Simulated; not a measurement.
How long does CCSD(T) take for CH3FI?

CH3FI (SMILES CI.[F-]) has 6 atoms, and is taken here with a charge of −1 and with spin multiplicity 1. A run at the CCSD(T)/def2-TZVPPD level (187 basis functions) finished in 71 s, on 4 threads of an Arm Neoverse V1. Every run below took under five minutes.

Neighbour distances: C–I 2.16 Å, C–H 1.09 to 1.16 Å. No bond of normal length joins F and CH3I, which come within 1.51 Å. Single points, run with an electronic-structure code. Settings: core potential. Each run used 4 threads of an Arm Neoverse V1.

Method     Basis                        Energy (hartree)  Correlation energy (hartree)  Wall time  Notes
PBE-D4     def2-TZVPPD (187 functions)  −437.40331        –                             1.5 s
revPBE-D4  def2-TZVPPD (187 functions)  −437.56987        –                             1.5 s
B97M-V     def2-TZVPPD (187 functions)  −437.50246        –                             5.5 s
r²SCAN-D4  def2-TZVPPD (187 functions)  −437.60695        –                             2.7 s
B3LYP-D4   def2-TZVPPD (187 functions)  −437.67026        –                             2.1 s
HSE06-D4   def2-TZVPPD (187 functions)  −437.41809        –                             2.1 s
ωB97M-V    def2-TZVPPD (187 functions)  −437.48599        –                             6.0 s
B2PLYP     def2-TZVPPD (187 functions)  −437.30273        –                             3.5 s      6 frozen orbitals
MP2        def2-QZVPPD (319 functions)  −436.95804        −1.18165                      7.5 s      6 frozen orbitals
CCSD(T)    def2-TZVPPD (187 functions)  −436.75553        −0.98552                      71 s       6 frozen orbitals

With matching settings and hardware, ωB97M-V/def2-TZVPPD took about 4.0 times as long as PBE-D4/def2-TZVPPD, B2PLYP/def2-TZVPPD about 2.3 times and CCSD(T)/def2-TZVPPD about 47 times. No ratio to PBE-D4/def2-TZVPPD is drawn for MP2/def2-QZVPPD, since the runs differ in settings.

The CCSD(T)/def2-TZVPPD run was launched with:
    dft run in.yaml --threads 4 --pin off --events-out ev --progress --plain --max-ram 9574MiB

Times are wall-clock times, each measured once on a host shared with other jobs, which makes it rough. The times of the program are those of a development build of December 2026. Unless noted, its times include a search for a lower state from other starts. Results belong to these settings; their convergence is not shown here.
